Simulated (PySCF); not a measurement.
# How long does B3LYP take for C7H5OS?

C7H5OS (SMILES CC#Cc1coc([S-])c1) has 14 atoms, and is taken here with a charge of −1 and with spin multiplicity 1. An NMR calculation at the B3LYP/IGLO-II level (241 basis functions) took 21 s in PySCF, on 1 thread of an Arm Neoverse V2. Every run below took under a minute.

Neighbour distances: C–S 1.68 Å, C–O 1.36 to 1.37 Å, C–C 1.20 to 1.45 Å, C–H 1.07 to 1.09 Å. NMR calculations, run with PySCF 2.14.0 (with in-house routines). Settings: density fitting. Each one ran with 1 thread of an Arm Neoverse V2.

| Method | Basis | Mean C shielding (ppm) | Mean H shielding (ppm) | HOMO–LUMO gap (eV) | Wall time | Notes |
| --- | --- | --- | --- | --- | --- | --- |
| B3LYP | IGLO-II (241 functions) | 81.6 | 28.56 | 3.44 | 21 s |  |
| PBE0 | pcSseg-1 (185 functions) | 83.5 | 27.97 | 3.93 | 23 s | also field gradients and a triplet excitation |

No cost ratio is given, since the runs differ in settings.

Each time is the wall time of a single run on a host shared with other jobs, which makes it rough. The results hold for the settings shown, and need not be converged.
